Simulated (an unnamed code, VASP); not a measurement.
# The cost of calculations on Pb6

The system is an interface cell of composition Pb6. A relaxation of the atoms and part of the cell at the r²SCAN level (6 atoms, 15×15×5 k mesh) finished in 96 s in the unnamed code, on 4 threads of an Arm Neoverse V1.

Starting cell: 6 atoms, edges of 3.533, 3.533 and 17.308 Å, angles of 90°, 90° and 120°. Relaxation of the atoms and part of the cell, computed with the unnamed code. Further output: fields on a grid. Settings: plane waves to 500 eV with PAW (an earlier set); a 15×15×5 k mesh; no spin polarisation. r²SCAN took 96 s on 4 threads of an Arm Neoverse V1. Result: no gap.

Another structure of this composition: 6 atoms, edges of 3.565, 3.565 and 17.393 Å, angles of 90°, 90° and 120°. Single point with forces, stress and fields on a grid, computed with VASP 6.6.1. Settings: plane waves to 400 eV with PAW (Pb_d); a 15×15×5 k mesh; no spin polarisation; PBE with 1 MPI rank on an AMD EPYC (Zen 5). Result: no gap.

The r²SCAN run was launched with `dft run input.yaml --threads 4 --pin off --max-ram 10240MiB --backend cpu --events-out ev --progress --plain --runs-dir out`.

Each time is the wall time of a single run on a shared host, where other jobs can slow it. The unnamed code was a development build of December 2026, and later builds may differ in speed. Results belong to these settings; their convergence is not shown here.
